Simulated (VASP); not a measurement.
The cost of calculations on ErOF

The system is a crystal of composition ErOF. A run at the r²SCAN+U level (6 atoms, 6×6×6 k mesh) took 3.0 h in VASP, with 1 MPI rank on an Intel Xeon.

Cell: 6 atoms, space group R-3m, edges of 6.580 Å, angles of 33.1°, 12.57 Å³ per atom. Single points with forces and stress, computed with VASP 6.6.1. Settings: a 6×6×6 k mesh.

Method    Basis                   Gap (eV)  Pressure (GPa)  Largest force (eV/Å)  Net moment (μB)  Wall time  Hardware                                          Notes
LDA+U     PAW (Er, F, O), 600 eV  none      −3.7            0.405                 –                28 min     1 MPI rank, AMD EPYC (Zen 5)                      U = 4 eV on Er; no spin polarisation
PBE+U     PAW (Er, F, O), 600 eV  2.63      8.0             0.104                 6.00             50 min     1 MPI rank, Intel Xeon Platinum 8375C (Ice Lake)  U = 3 eV on Er; spin-polarised; also populations and fields on a grid
r²SCAN+U  PAW (Er, F, O), 800 eV  4.91      4.2             0.152                 0.00             3.0 h      1 MPI rank, Intel Xeon                            U = 3 eV on Er; spin-polarised; also populations

No ratio to PBE+U is drawn for r²SCAN+U, since the runs differ in hardware and settings. The time of r²SCAN+U includes a first step with PBE, which took 63 min.

Each step of the r²SCAN+U run was launched with:
    mpirun -np 1 vasp_std > vasp.out

Times are wall-clock times, each measured once on a shared host, where other jobs can slow it. Gaps are read on the k mesh, which can miss the band edges. Some runs may not have reached the lowest state. Results belong to these settings; their convergence is not shown here.
